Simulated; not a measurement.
# The cost of calculations on CH6BISi

CH6BISi has 10 atoms, and is taken here as neutral and with spin multiplicity 1. A run at the r²SCAN-D4/def2-SVP level (102 basis functions) took 1.3 s, on 2 threads of an Intel Xeon at 2.7 GHz. Every run below took under ten seconds.

Neighbour distances include: Si–I 2.84 Å, C–I 2.19 Å, B–Si 1.94 Å, B–C 1.44 Å. No bond of normal length joins CH4BISi, H and H, which come within 0.78 Å. Single points, run with an electronic-structure code. Each run used 2 threads of an Intel Xeon at 2.7 GHz.

| Method | Basis | Energy (hartree) | Wall time | Notes |
| --- | --- | --- | --- | --- |
| r²SCAN-D4 | def2-SVP (102 functions) | −653.53824 | 1.3 s | no search from other starts; core potential |
| HF | STO-3G (52 functions) | −7201.40744 | 0.51 s |  |

No cost ratio is given, since the runs differ in settings.

The r²SCAN-D4/def2-SVP run was launched with `dft run input.yaml --threads 2 --pin off --max-ram 4350MiB --events-out events.jsonl --progress --plain --runs-dir runs`.

Times are wall-clock times, each measured once on a host shared with other jobs, which makes it rough. The times of the program are those of a development build of December 2026. Unless noted, its times include a search for a lower state from other starts. The results hold for the settings shown, and need not be converged.
